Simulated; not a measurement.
# What LDA and CCSD(T) cost for TaS2

TaS2 has 3 atoms, and is taken here as neutral and with spin multiplicity 2. A run at the CCSD(T)/def2-TZVPD level (135 basis functions) finished in 9.5 s, on 4 threads of an Arm Neoverse V2, building on an earlier run. Every run below took under ten seconds.

Neighbour distances: Ta–S 2.16 Å. Single points, run with an electronic-structure code. Settings: unrestricted; core potential; started from an earlier run. Each run used 4 threads of an Arm Neoverse V2.

| Method | Basis | Energy (hartree) | Correlation energy (hartree) | Wall time | Notes |
| --- | --- | --- | --- | --- | --- |
| LDA | def2-TZVP (114 functions) | −850.63420 | – | 0.65 s | no search from other starts |
| revPBE-D4 | def2-TZVP (114 functions) | −853.40579 | – | 1.4 s | no search from other starts |
| B97M-V | def2-TZVP (114 functions) | −853.26383 | – | 7.5 s | no search from other starts |
| r²SCAN-D4 | def2-TZVP (114 functions) | −853.44781 | – | 3.9 s | no search from other starts |
| PBE0-D4 | def2-TZVP (114 functions) | −853.17950 | – | 3.5 s |  |
| r²SCAN0-D4 | def2-TZVP (114 functions) | −853.37695 | – | 4.2 s | no search from other starts |
| B2PLYP | def2-TZVP (114 functions) | −853.09174 | – | 3.4 s | 10 frozen orbitals; no search from other starts |
| MP2 | def2-TZVP (114 functions) | −852.17577 | −0.66499 | 1.0 s | 10 frozen orbitals; no search from other starts |
| RPA@PBE | def2-TZVP (114 functions) | −852.46828 | −1.01306 | 2.2 s | 10 frozen orbitals; no search from other starts |
| CCSD(T) | def2-TZVPD (135 functions) | −852.22393 | −0.71195 | 9.5 s | 10 frozen orbitals; no search from other starts |

No ratio to LDA/def2-TZVP is drawn for the higher levels, because of different settings or a start from an earlier run. ⟨S²⟩ of the unrestricted determinant reaches 0.92, against 0.75 for a pure spin state.

The CCSD(T)/def2-TZVPD run was launched with `dft run in.yaml --threads 4 --pin off --events-out ev --progress --plain --max-ram 3916MiB`.

Each time is the wall time of a single run on a shared host, where other jobs can slow it. The times of the program are those of a development build of December 2026. Unless noted, its times include a search for a lower state from other starts. The results hold for the settings shown, and need not be converged.
